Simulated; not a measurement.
# The cost of calculations on AlSi95C96

The system is a supercell of composition AlSi95C96 with a charge of +1 per cell. A run at the HSE06 level (192 atoms, 1×1×1 shifted k mesh) took 84 s, on one NVIDIA GB200 GPU and 8 threads of an Arm Neoverse V2. Every run below took under five minutes.

Cell: 192 atoms, edges of 12.312, 15.994 and 10.076 Å, angles of 90°, 10.33 Å³ per atom. Single point with forces, populations and analysis of states, run with an electronic-structure code. Settings: plane waves to 420 eV with PAW; a 1×1×1 shifted k mesh; no spin polarisation; symmetry off. HSE06 took 84 s on one NVIDIA GB200 GPU and 8 threads of an Arm Neoverse V2. Result: largest force 0.094 eV/Å.

At one k point in this cell, the results of HSE06 may be off.

Starting cell: 192 atoms, edges of 12.312, 15.994 and 10.076 Å, angles of 90°, 10.33 Å³ per atom. Its atoms' positions may differ from those above. Relaxation of the atoms, run with an electronic-structure code. Further output: populations. Settings: plane waves to 420 eV with PAW; a 1×1×1 shifted k mesh; no spin polarisation; symmetry off. PBEsol took 14 s on one NVIDIA GB300 GPU and 8 threads of an Arm Neoverse V2. Result: gap 0.14 eV.

The HSE06 run was launched with `dft run in.yaml --threads 8 --pin off --max-ram 118750MiB --runs-dir r --events-out ev --progress --plain --backend cuda --devices 0, --max-vram 170GiB`.

Each time is the wall time of a single run on a host shared with other jobs, which makes it rough. Other jobs may have used the GPU too. The program was a development build of December 2026, and later builds may differ in speed. Gaps lie between the cell's highest filled and lowest empty level on the k mesh. The results hold for the settings shown, and need not be converged.
